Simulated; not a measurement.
What PBE and CCSD(T) cost for CH4NS

CH4NS has 7 atoms, and is taken here with a charge of −1 and with spin multiplicity 1. A run at the CCSD(T)/def2-TZVPPD level (193 basis functions) needed 60 s, on 2 threads of an Arm Neoverse V1. Every run below took under five minutes.

Neighbour distances: C–S 1.70 Å, C–N 1.34 Å, N–H 1.01 to 1.03 Å, H–H 0.76 Å. No bond of normal length joins CH2NS and H2, which come within 2.86 Å. Single points, run with an electronic-structure code. Settings: def2-TZVPPD (193 functions). Each one ran with 2 threads of an Arm Neoverse V1.

Method     Energy (hartree)  Correlation energy (hartree)  HOMO–LUMO gap (eV)  Wall time  Notes
PBE-D4     −493.18050        –                             –                   2.2 s
r²SCAN-D4  −493.37929        –                             –                   4.8 s
B3LYP-D4   −493.49758        –                             –                   3.4 s
PBE0-D4    −493.20992        –                             3.73                3.0 s
ωB97M-V    −493.39475        –                             –                   11 s
CCSD(T)    −492.79587        −0.64300                      –                   60 s       7 frozen orbitals

At the same numerical settings on the same kind of machine, r²SCAN-D4 took about 2.2 times as long as PBE-D4, ωB97M-V about 4.9 times and CCSD(T) about 28 times. The highest filled level lies above zero in at least one run, where the extra charge is then held only by the finite basis.

The CCSD(T) run was launched with:
    dft run in.yaml --threads 2 --pin off --events-out ev --progress --plain --max-ram 4352MiB

Times are wall-clock times, each measured once on a host shared with other jobs, which makes it rough. The program was a development build of December 2026, and later builds may differ in speed. Unless noted, its times include a search for a lower state from other starts. The results hold for the settings shown, and need not be converged.
